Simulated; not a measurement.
What PBEsol and HSE06 cost for WGa47N48

The system is a supercell of composition WGa47N48 with a charge of +3 per cell. A run at the HSE06 level (96 atoms, 1×1×1 shifted k mesh) needed 38 s, on one NVIDIA GB200 GPU and 8 threads of an Arm Neoverse V2.

Cell: 96 atoms, edges of 9.548, 11.025 and 10.371 Å, angles of 90°, 11.37 Å³ per atom. Single point with forces, populations and analysis of states, computed with an electronic-structure code. Settings: plane waves to 420 eV with PAW; a 1×1×1 shifted k mesh; no spin polarisation; symmetry off. HSE06 took 38 s on one NVIDIA GB200 GPU and 8 threads of an Arm Neoverse V2. Result: gap 3.02 eV, largest force 0.438 eV/Å.

Starting cell: 96 atoms, edges of 9.548, 11.025 and 10.371 Å, angles of 90°, 11.37 Å³ per atom. Its atoms' positions may differ from those above. Relaxation of the atoms, run with an electronic-structure code. Further output: populations. Settings: plane waves to 420 eV with PAW; a 1×1×1 shifted k mesh; no spin polarisation; symmetry off. PBEsol took 6.4 s on one NVIDIA GB200 GPU and 8 threads of an Arm Neoverse V2. Result: gap 1.94 eV.

The HSE06 run was launched with:
    dft run in.yaml --threads 8 --pin off --max-ram 118750MiB --runs-dir r --events-out ev --progress --plain --backend cuda --devices 0, --max-vram 170GiB

Times are wall-clock times, each measured once on a host shared with other jobs, which makes it rough. Other jobs may have used the GPU too. The program was a development build of December 2026, and later builds may differ in speed. Gaps lie between the cell's highest filled and lowest empty level on the k mesh. The results hold for the settings shown, and need not be converged.
